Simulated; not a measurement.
# How long does B3LYP take for C2H2NSi?

C2H2NSi (SMILES [N]=CC#[SiH]) has 6 atoms, and is taken here as neutral and with spin multiplicity 2. A run at the B3LYP-D4/def2-TZVPP level (163 basis functions) took 9.0 s, on 2 threads of an Arm Neoverse V2. Every run below took under a minute.

Neighbour distances include: Si–C 1.66 Å, C–N 1.26 Å, C–C 1.41 Å, Si–H 1.49 Å. Single points, run with an electronic-structure code. Settings: def2-TZVPP (163 functions); unrestricted. Each run used 2 threads of an Arm Neoverse V2.

| Method | Energy (hartree) | Wall time |
| --- | --- | --- |
| PBE-D4 | −421.20986 | 5.5 s |
| r²SCAN-D4 | −421.41176 | 11 s |
| B3LYP-D4 | −421.53900 | 9.0 s |
| PBE0-D4 | −421.22770 | 8.5 s |
| ωB97M-V | −421.43349 | 30 s |

No ratio to PBE-D4 is drawn for the higher levels, because of searches for a lower state. ⟨S²⟩ of the unrestricted determinant reaches 1.06, against 0.75 for a pure spin state.

The B3LYP-D4 run was launched with `dft run in.yaml --threads 2 --pin off --events-out ev --progress --plain --max-ram 4352MiB`.

Times are wall-clock times, each measured once on a host shared with other jobs, which makes it rough. The program was a development build of December 2026, and later builds may differ in speed. Unless noted, its times include a search for a lower state from other starts. Results belong to these settings; their convergence is not shown here.
